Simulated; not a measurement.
# C2H7ClGe: results and run times by method

C2H7ClGe has 11 atoms, and is taken here as neutral and with spin multiplicity 3, which need not be its ground state. A run at the PBE0-D4/def2-TZVP level (189 basis functions) needed 27 s, on 2 threads of an Arm Neoverse V1. Every run below took under a minute.

Neighbour distances: Ge–Cl 2.18 Å, Ge–C 1.94 Å, Ge–H 1.54 Å, C–H 1.10 Å. Single points, run with an electronic-structure code. Settings: def2-TZVP (189 functions); unrestricted; no search from other starts. Each one ran with 2 threads of an Arm Neoverse V1.
- PBE-D4 (started from an earlier run): 14 s; energy −2616.87748 hartree
- r²SCAN-D4 (started from an earlier run): 31 s; energy −2617.39679 hartree
- PBE0-D4: 27 s; energy −2616.97238 hartree

No ratio to PBE-D4 is drawn for r²SCAN-D4 or PBE0-D4, because of different settings or a start from an earlier run.

The PBE0-D4 run was launched with `dft run in.yaml --threads 2 --pin off --events-out ev --progress --plain --max-ram 4352MiB`.

Each time is the wall time of a single run on a host shared with other jobs, which makes it rough. The times of the program are those of a development build of December 2026. The results hold for the settings shown, and need not be converged.
